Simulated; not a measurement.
# Timings for Ta3F2: PBE and r²SCAN

The system is a periodic cell of composition Ta3F2. A run at the r²SCAN level (5 atoms, 12×12×4 k mesh) took 2.7 min, on 1 thread of an Intel Xeon 6975P-C (Granite Rapids). Every run below took under five minutes.

Cell: 5 atoms, space group P-1, edges of 2.891, 2.891 and 10.735 Å, angles of 84.7°, 85.5° and 67.8°, 16.53 Å³ per atom. Single points with forces, stress, bands on a path, DOS, Bader charges and populations, computed with an electronic-structure code. Settings: a 12×12×4 k mesh; no spin polarisation. Hardware for each run: 1 thread of an Intel Xeon 6975P-C (Granite Rapids).

| Method | Basis | Gap (eV) | Pressure (GPa) | Largest force (eV/Å) | Wall time | Notes |
| --- | --- | --- | --- | --- | --- | --- |
| PBE | PAW, 420 eV | none | 0.0 | 0.003 | 1.8 min | also fields on a grid |
| r²SCAN | PAW, 500 eV | none | −3.6 | 0.313 | 2.7 min |  |

No ratio is drawn from the two times, since the runs differ in settings.

The r²SCAN run was launched with `dft run input.yaml --threads 1 --pin off --max-ram 2560MiB --backend cpu --events-out ev --progress --plain --runs-dir out`.

Times are wall-clock times, each measured once on a shared host, where other jobs can slow it. The times of the program are those of a development build of December 2026. The results hold for the settings shown, and need not be converged.
